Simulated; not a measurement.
# The cost of calculations on InSi2H5

InSi2H5 (SMILES [SiH3][SiH-][InH+]) has 8 atoms, and is taken here as neutral and with spin multiplicity 1. A run at the r²SCAN-D4/def2-SVP level (87 basis functions) finished in 0.72 s, on 2 threads of an Intel Xeon 6975P-C (Granite Rapids). Every run below took under ten seconds.

Neighbour distances: In–Si 2.79 Å, Si–Si 2.35 Å, In–H 2.09 Å, Si–H 1.47 to 1.53 Å. Single points, run with an electronic-structure code. Each one ran with 2 threads of an Intel Xeon 6975P-C (Granite Rapids).
- r²SCAN-D4 (def2-SVP, 87 functions; no search from other starts; core potential): 0.72 s; energy −771.87782 hartree, HOMO–LUMO gap 2.42 eV
- HF (STO-3G, 50 functions): 0.26 s; energy −6256.84988 hartree

No cost ratio is given, since the runs differ in settings.

The r²SCAN-D4/def2-SVP run was launched with `dft run input.yaml --threads 2 --pin off --max-ram 4350MiB --events-out events.jsonl --progress --plain --runs-dir runs`.

Each time is the wall time of a single run on a shared host, where other jobs can slow it. The program was a development build of December 2026, and later builds may differ in speed. Unless noted, its times include a search for a lower state from other starts. Results belong to these settings; their convergence is not shown here.
